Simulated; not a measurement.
MgMn2P2O8F2: results and run times by method

The system is a periodic cell of composition MgMn2P2O8F2. A run at the r²SCAN level (15 atoms, 4×4×3 k mesh) finished in 8.5 min, on 1 thread of an Arm Neoverse V2.

Cell: 15 atoms, space group P1, edges of 5.203, 5.419 and 7.494 Å, angles of 107.6°, 108° and 97.9°, 12.35 Å³ per atom. Single points with forces, stress, populations and field gradients, run with an electronic-structure code. Settings: a 4×4×3 k mesh; spin-polarised. Hardware for each run: 1 thread of an Arm Neoverse V2.

Method  Basis        Gap (eV)  Pressure (GPa)  Largest force (eV/Å)  Net moment (μB)  Wall time
PBE     PAW, 420 eV  0.63      −1.1            0.610                 0.00             2.7 min
r²SCAN  PAW, 500 eV  1.01      −6.2            0.503                 8.00             8.5 min

No cost ratio is given, since the runs differ in settings. The forces show that the atoms are well away from equilibrium.

The r²SCAN run was launched with:
    dft run input.yaml --threads 1 --pin off --max-ram 3072MiB --backend cpu --events-out ev --progress --plain --runs-dir out

Each time is the wall time of a single run on a host shared with other jobs, which makes it rough. The times of the program are those of a development build of December 2026. With spin, its times can include a search for a lower state. Gaps are read on the k mesh, which can miss the band edges. The results hold for the settings shown, and need not be converged.
